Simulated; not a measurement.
# C7H16 at 2 levels of theory: results, times and hardware

C7H16 (SMILES CC(C)CC(C)C) has 23 atoms, and is taken here as neutral and with spin multiplicity 3, which need not be its ground state. A run at the B3LYP-D4/def2-TZVP level (313 basis functions) took 1.9 min, on 4 threads of an Intel Xeon Platinum 8375C (Ice Lake). Every run below took under five minutes.

Neighbour distances: C–C 1.53 Å, C–H 1.09 to 1.10 Å. Single point with forces, run with an electronic-structure code. Settings: def2-TZVP (313 functions); unrestricted. B3LYP-D4 took 1.9 min on 4 threads of an Intel Xeon Platinum 8375C (Ice Lake). Result: energy −276.22891 hartree, dipole 0.46 D.

Another geometry was used too. Neighbour distances: C–C 1.53 Å, C–H 1.09 Å. Single point, run with an electronic-structure code. Settings: def2-SVP (178 functions); unrestricted; no search from other starts. r²SCAN-D4 took 8.4 s on 4 threads of an Arm Neoverse V1. Result: energy −275.69532 hartree.

The B3LYP-D4/def2-TZVP run was launched with `dft run input.yaml --threads 4 --pin off --max-ram 11264MiB --backend cpu --events-out ev --progress --plain --runs-dir out`.

Times are wall-clock times, each measured once on a shared host, where other jobs can slow it. The program was a development build of December 2026, and later builds may differ in speed. Unless noted, its times include a search for a lower state from other starts. The results hold for the settings shown, and need not be converged.
